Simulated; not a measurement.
C2H10O5Si2Zr at 8 levels of theory: results, times and hardware

C2H10O5Si2Zr has 20 atoms, and is taken here as neutral and with spin multiplicity 1. A run at the CCSD(T)/def2-TZVP level (391 basis functions) finished in 42 s, on one NVIDIA H100 GPU and 2 threads of an AMD EPYC 7R13 (Zen 3), building on an earlier run. Every run below took under a minute.

Neighbour distances include: Zr–Si 3.36 Å, Zr–O 1.94 to 1.98 Å, Si–O 1.67 to 1.68 Å, C–O 1.39 Å. Single points, run with an electronic-structure code. Settings: no search from other starts; core potential. Hardware for each run: one NVIDIA H100 GPU and 2 threads of an AMD EPYC 7R13 (Zen 3).

Method     Basis                      Energy (hartree)  Correlation energy (hartree)  HOMO–LUMO gap (eV)  Dipole (D)  Wall time  Notes
PBE-D4     def2-TZVP (391 functions)  −1084.26730       –                             5.24                –           2.1 s      started from an earlier run
r²SCAN-D4  def2-TZVP (391 functions)  −1084.79975       –                             5.84                2.59        3.4 s      started from an earlier run; also forces
HF         def2-TZVP (391 functions)  −1080.94952       –                             13.36               –           2.2 s      started from an earlier run
B3LYP-D4   def2-TZVP (391 functions)  −1085.14887       –                             7.09                –           2.9 s      started from an earlier run
PBE0-D4    def2-SVPD (317 functions)  −1083.57214       –                             –                   2.47        3.1 s      also forces
B2PLYP     def2-TZVP (391 functions)  −1084.40133       –                             –                   –           3.5 s      17 frozen orbitals; started from an earlier run
RPA@PBE    def2-TZVP (391 functions)  −1083.99220       −3.20211                      –                   –           4.4 s      17 frozen orbitals; started from an earlier run
CCSD(T)    def2-TZVP (391 functions)  −1083.11979       −2.17025                      –                   –           42 s       17 frozen orbitals; started from an earlier run

No ratio to PBE-D4/def2-TZVP is drawn for the higher levels, because of different settings or a start from an earlier run.

The CCSD(T)/def2-TZVP run was launched with:
    dft run in.yaml --threads 2 --pin off --events-out ev --progress --plain --max-ram 20480MiB --backend cuda --devices 0, --max-vram 18GiB

Each time is the wall time of a single run on a shared host, where other jobs can slow it. Other jobs may have used the GPU too. The program was a development build of December 2026, and later builds may differ in speed. Results belong to these settings; their convergence is not shown here.
